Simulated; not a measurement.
Timings for VO2Cl2: PBE, CCSD(T) and more

VO2Cl2 has 5 atoms, and is taken here as neutral and with spin multiplicity 2. A run at the CCSD(T)/def2-SVPD level (134 basis functions) needed 1.8 min, on 4 threads of an Arm Neoverse V1, building on an earlier run. Every run below took under five minutes.

Neighbour distances: V–Cl 2.28 Å, V–O 1.61 Å. Single points, computed with an electronic-structure code. Settings: unrestricted; no search from other starts; started from an earlier run. Hardware for each run: 4 threads of an Arm Neoverse V1.

Method     Basis                       Energy (hartree)  Correlation energy (hartree)  Wall time  Notes
PBE-D4     def2-TZVPD (220 functions)  −2014.36446       –                             6.5 s
r²SCAN-D4  def2-TZVPD (220 functions)  −2014.93017       –                             15 s
PBE0-D4    def2-TZVPD (220 functions)  −2014.37007       –                             12 s
CCSD(T)    def2-SVPD (134 functions)   −2012.22867       −1.13817                      1.8 min    17 frozen orbitals

No ratio to PBE-D4/def2-TZVPD is drawn for r²SCAN-D4/def2-TZVPD, PBE0-D4/def2-TZVPD or CCSD(T)/def2-SVPD, because of different settings or a start from an earlier run. ⟨S²⟩ of the unrestricted determinant reaches 1.54, against 0.75 for a pure spin state. The T1 diagnostic reaches 0.075, so coupled cluster is less dependable here than usual.

The CCSD(T)/def2-SVPD run was launched with:
    dft run in.yaml --threads 4 --pin off --events-out ev --progress --plain --max-ram 3916MiB

Each time is the wall time of a single run on a shared host, where other jobs can slow it. The program was a development build of December 2026, and later builds may differ in speed. Results belong to these settings; their convergence is not shown here.
